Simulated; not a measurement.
# SiH5O2 at 6 levels of theory: results, times and hardware

SiH5O2 has 8 atoms, and is taken here with a charge of +1 and with spin multiplicity 1. A run at the CCSD(T)/def2-TZVPP level (174 basis functions) needed 24 s, on 2 threads of an Intel Xeon Platinum 8259CL (Cascade Lake).

Neighbour distances: Si–O 1.59 to 1.84 Å, Si–H 1.46 to 1.47 Å, O–H 0.96 to 0.97 Å. Single points, computed with an electronic-structure code. Settings: def2-TZVPP (174 functions). Each one ran with 2 threads of an Intel Xeon Platinum 8259CL (Cascade Lake).
- PBE-D4: 1.5 s; energy −442.50428 hartree
- r²SCAN-D4: 2.8 s; energy −442.71892 hartree
- B3LYP-D4: 2.3 s; energy −442.85166 hartree
- PBE0-D4: 2.1 s; energy −442.53687 hartree, HOMO–LUMO gap 9.19 eV
- ωB97M-V: 6.0 s; energy −442.74661 hartree
- CCSD(T) (7 frozen orbitals): 24 s; energy −442.12233 hartree, correlation energy −0.64580 hartree

With matching settings and hardware, r²SCAN-D4 took about 1.9 times as long as PBE-D4, ωB97M-V about 4.0 times and CCSD(T) about 16 times.

The CCSD(T) run was launched with `dft run in.yaml --threads 2 --pin off --events-out ev --progress --plain --max-ram 4352MiB`.

Times are wall-clock times, each measured once on a host shared with other jobs, which makes it rough. The times of the program are those of a development build of December 2026. Unless noted, its times include a search for a lower state from other starts. Results belong to these settings; their convergence is not shown here.
